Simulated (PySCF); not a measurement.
C3H8AlFO at 5 levels of theory: results, times and hardware

C3H8AlFO (SMILES CC[O][Al]([CH3])[F]) has 14 atoms, and is taken here as neutral and with spin multiplicity 1. An NMR calculation at the B3LYP/pcSseg-1 level (149 basis functions) finished in 12 s in PySCF, on 1 thread of an Arm Neoverse V2. Every run below took under a minute.

Neighbour distances include: Al–F 1.67 Å, Al–O 1.69 Å, Al–C 1.93 Å, C–O 1.39 Å. NMR calculations, computed with PySCF 2.14.0 (with in-house routines). Settings: pcSseg-1 (149 functions); density fitting. Each one ran with 1 thread of an Arm Neoverse V2.

Method  Mean C shielding (ppm)  Mean H shielding (ppm)  HOMO–LUMO gap (eV)  Wall time
KT3     159.1                   29.97                   5.71                17 s
PBE     156.9                   29.83                   5.68                17 s
B3LYP   156.6                   30.04                   7.52                12 s
PBE0    162.3                   29.94                   8.05                12 s
WP04    149.0                   30.30                   7.57                12 s

On like hardware and at like settings, PBE0 took about 0.72 times as long as PBE. A ratio under one can come from fewer iterations or a quieter host.

Times are wall-clock times, each measured once on a shared host, where other jobs can slow it. The results hold for the settings shown, and need not be converged.
